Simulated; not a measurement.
How long does r²SCAN take for InSiPH5O?

InSiPH5O has 9 atoms, and is taken here with a charge of +1 and with spin multiplicity 1. A run at the r²SCAN-D4/def2-SVP level (101 basis functions) took 2.4 s, on 2 threads of an Intel Xeon Platinum 8259CL (Cascade Lake). Every run below took under ten seconds.

Neighbour distances include: In–P 3.00 Å, In–O 2.57 Å, Si–P 2.30 Å, P–O 1.72 Å. Single points, computed with an electronic-structure code. Each run used 2 threads of an Intel Xeon Platinum 8259CL (Cascade Lake).

Method     Basis                     Energy (hartree)  HOMO–LUMO gap (eV)  Wall time  Notes
r²SCAN-D4  def2-SVP (101 functions)  −898.72852        4.38                2.4 s      no search from other starts; core potential
HF         STO-3G (55 functions)     −6382.02838       –                   0.79 s

No cost ratio is given, since the runs differ in settings.

The r²SCAN-D4/def2-SVP run was launched with:
    dft run input.yaml --threads 2 --pin off --max-ram 4350MiB --events-out events.jsonl --progress --plain --runs-dir runs

Times are wall-clock times, each measured once on a shared host, where other jobs can slow it. The program was a development build of December 2026, and later builds may differ in speed. Unless noted, its times include a search for a lower state from other starts. Results belong to these settings; their convergence is not shown here.
